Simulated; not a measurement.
# How long does r²SCAN take for Si2NH3OF2?

Si2NH3OF2 (SMILES N=[SiH]O[SiH](F)F) has 9 atoms, and is taken here as neutral and with spin multiplicity 1. A run at the r²SCAN-D4/def2-SVP level (107 basis functions) took 1.9 s, on 2 threads of an Intel Xeon Platinum 8259CL (Cascade Lake). Every run below took under ten seconds.

Neighbour distances include: Si–F 1.59 Å, Si–O 1.59 to 1.62 Å, Si–N 1.61 Å, Si–H 1.43 to 1.45 Å. Single points, computed with an electronic-structure code. Each run used 2 threads of an Intel Xeon Platinum 8259CL (Cascade Lake).
- r²SCAN-D4 (def2-SVP, 107 functions; no search from other starts): 1.9 s; energy −909.98505 hartree, HOMO–LUMO gap 5.03 eV
- HF (STO-3G, 41 functions): 0.28 s; energy −896.61322 hartree

No cost ratio is given, since the runs differ in settings.

The r²SCAN-D4/def2-SVP run was launched with `dft run input.yaml --threads 2 --pin off --max-ram 4350MiB --events-out events.jsonl --progress --plain --runs-dir runs`.

Times are wall-clock times, each measured once on a host shared with other jobs, which makes it rough. The times of the program are those of a development build of December 2026. Unless noted, its times include a search for a lower state from other starts. Results belong to these settings; their convergence is not shown here.
